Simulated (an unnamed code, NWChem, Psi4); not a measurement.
# H2: results and run times by method

H2 (SMILES [H][H]) has 2 atoms, and is taken here as neutral and with spin multiplicity 1. A run at the full CI/aug-cc-pVTZ level (46 basis functions) finished in 0.40 s in the unnamed code, on 1 thread of an Intel Xeon Platinum 8488C (Sapphire Rapids).

Neighbour distances: H–H 0.75 Å. The geometry need not be a minimum. Single points, computed with the unnamed code.

| Method | Basis | Energy (hartree) | Correlation energy (hartree) | HOMO–LUMO gap (eV) | Wall time | Hardware | Notes |
| --- | --- | --- | --- | --- | --- | --- | --- |
| SVWN5 | aug-cc-pVTZ (46 functions) | −1.13703 | – | 10.54 | 0.31 s | 1 thread, Intel Xeon Platinum 8488C (Sapphire Rapids) |  |
| revPBE | aug-cc-pVTZ (46 functions) | −1.17660 | – | 10.57 | 0.32 s | 1 thread, Intel Xeon Platinum 8488C (Sapphire Rapids) |  |
| r²SCAN | aug-cc-pVTZ (46 functions) | −1.17130 | – | 12.36 | 0.52 s | 1 thread, Intel Xeon Platinum 8488C (Sapphire Rapids) |  |
| HF | aug-cc-pVTZ (46 functions) | −1.13296 | – | 17.56 | 0.12 s | 1 thread, Intel Xeon Platinum 8488C (Sapphire Rapids) |  |
| B3LYP | aug-cc-pVTZ (46 functions) | −1.18002 | – | 12.19 | 0.42 s | 1 thread, Intel Xeon Platinum 8488C (Sapphire Rapids) |  |
| PBE0 | aug-cc-pVTZ (46 functions) | −1.16850 | – | 12.66 | 0.32 s | 1 thread, Intel Xeon Platinum 8488C (Sapphire Rapids) |  |
| ωB97M-V | aug-cc-pVTZ (46 functions) | −1.16141 | – | 15.47 | 1.5 s | 1 thread, Intel Xeon Platinum 8488C (Sapphire Rapids) |  |
| PBE-QIDH | aug-cc-pVTZ (46 functions) | −1.17051 | – | – | 0.38 s | 1 thread, Intel Xeon Platinum 8488C (Sapphire Rapids) | no frozen orbitals |
| MP2 | aug-cc-pVTZ (46 functions) | −1.16497 | −0.03201 | – | 0.12 s | 1 thread, Intel Xeon Platinum 8488C (Sapphire Rapids) | no frozen orbitals |
| RPA@PBE | aug-cc-pVTZ (46 functions) | −1.20862 | −0.07650 | – | 0.46 s | 1 thread, Intel Xeon Platinum 8488C (Sapphire Rapids) | no frozen orbitals |
| SC-NEVPT2(2,5) | pcseg-1 (10 functions) | −1.16308 | – | – | 0.08 s | 1 thread, Arm Neoverse V1 |  |
| CCSD(T) | def2-TZVP (12 functions) | −1.16826 | −0.03578 | – | 0.10 s | 1 thread, Intel Xeon Platinum 8488C (Sapphire Rapids) | no frozen orbitals; also forces |
| CCSD(T) | def2-QZVPP (60 functions) | −1.17386 | −0.04038 | – | 0.15 s | 8 threads, Arm Neoverse V1 | no frozen orbitals |
| CCSDT | aug-cc-pVTZ (46 functions) | −1.17263 | −0.03967 | – | 0.99 s | 1 thread, Intel Xeon Platinum 8488C (Sapphire Rapids) | no frozen orbitals |
| CCSDT(Q) | aug-cc-pVTZ (46 functions) | −1.17263 | −0.03967 | – | 0.89 s | 1 thread, Intel Xeon Platinum 8488C (Sapphire Rapids) | no frozen orbitals |
| CCSDTQ | 6-31G* (4 functions) | −1.15170 | −0.02506 | – | 0.14 s | 1 thread, Intel Xeon Platinum 8488C (Sapphire Rapids) | no frozen orbitals |
| full CI | aug-cc-pVTZ (46 functions) | −1.17263 | – | – | 0.40 s | 1 thread, Intel Xeon Platinum 8488C (Sapphire Rapids) | no frozen orbitals |

No ratio to SVWN5/aug-cc-pVTZ is drawn for the higher levels, because of different hardware or settings or a very short run.

Neighbour distances at the start: H–H 0.75 Å. Geometry optimisations, computed with the unnamed code.

| Method | Basis | Energy (hartree) | Correlation energy (hartree) | Wall time | Hardware | Notes |
| --- | --- | --- | --- | --- | --- | --- |
| PBE-D4 | def2-TZVPP (28 functions) | −1.16623 | – | 0.36 s | 1 thread, Arm Neoverse V1 |  |
| r²SCAN-D4 | def2-TZVPP (28 functions) | −1.17131 | – | 0.79 s | 1 thread, Arm Neoverse V1 |  |
| B3LYP-D4 | def2-TZVPP (28 functions) | −1.18012 | – | 0.38 s | 1 thread, Arm Neoverse V1 |  |
| B2PLYP | def2-TZVPP (28 functions) | −1.16994 | – | 0.80 s | 1 thread, Arm Neoverse V1 | no frozen orbitals |
| MP2 | def2-TZVPP (28 functions) | −1.16465 | −0.03166 | 0.19 s | 1 thread, Arm Neoverse V1 | no frozen orbitals |
| CCSD(T) | cc-pV(T+d)Z | −1.17234 | −0.03939 | 3.6 s | 2 threads, Intel Xeon at 2.5 GHz (Skylake/Cascade Lake) | no frozen orbitals |

No ratio to PBE-D4/def2-TZVPP is drawn for the higher levels, because of different hardware or settings or possibly different numbers of steps. A busy host probably lengthened the run of CCSD(T)/cc-pV(T+d)Z.

Neighbour distances: H–H 0.75 Å. Single points, computed with Psi4 1.11. Settings: aug-cc-pVTZ (46 functions). Hardware for each run: 1 thread of an AMD EPYC 9R45 (Zen 5).

| Method | Energy (hartree) | Correlation energy (hartree) | HOMO–LUMO gap (eV) | Notes |
| --- | --- | --- | --- | --- |
| PBE | −1.16615 | – | 10.62 | also forces |
| r²SCAN | −1.17130 | – | 12.36 |  |
| HF | −1.13296 | – | 17.56 | also forces |
| B3LYP | −1.18002 | – | 12.19 | also forces |
| B2PLYP | −1.17005 | – | – | no frozen orbitals; density fitting for correlation |
| MP2 | −1.16497 | −0.03201 | – | no frozen orbitals |
| MP3 | −1.17054 | −0.03758 | – | no frozen orbitals |
| CCSD(T) | −1.17263 | −0.03967 | – | no frozen orbitals |

No ratio to PBE is drawn for the higher levels, because of different settings or a very short run. MP2 gives 81 % of the correlation energy of CCSD(T). A busy host probably lengthened the run of CCSD(T).

The geometry is the same as just above. Single points, run with NWChem 7.3.0. Settings: aug-cc-pVTZ (46 functions). Each run used 1 thread of an Intel Xeon Platinum 8488C (Sapphire Rapids).

| Method | Energy (hartree) | Correlation energy (hartree) | HOMO–LUMO gap (eV) | Notes |
| --- | --- | --- | --- | --- |
| PBE | −1.16615 | – | 10.62 | also forces |
| r²SCAN | −1.17130 | – | – | also forces |
| HF | −1.13296 | – | – | also forces |
| PBE0 | −1.16850 | – | 12.66 | also forces |
| B2PLYP | −1.17005 | – | – |  |
| MP2 | −1.16497 | −0.03201 | – | also forces |
| MP3 | −1.17054 | −0.03758 | – |  |
| CCSD(T) | −1.17263 | −0.03967 | – |  |
| CCSDT | −1.17263 | −0.03967 | – |  |

No ratio to PBE is drawn for the higher levels, because of different settings or a very short run.

The full CI/aug-cc-pVTZ run was launched with `dft run input.yaml --threads 1 --pin off --max-ram 3480MiB --events-out events.jsonl --progress --plain --runs-dir runs`.

Times are wall-clock times, each measured once on a shared host, where other jobs can slow it. The times of the unnamed code are those of a development build of December 2026. Unless noted, its times include a search for a lower state from other starts. Results belong to these settings; their convergence is not shown here.
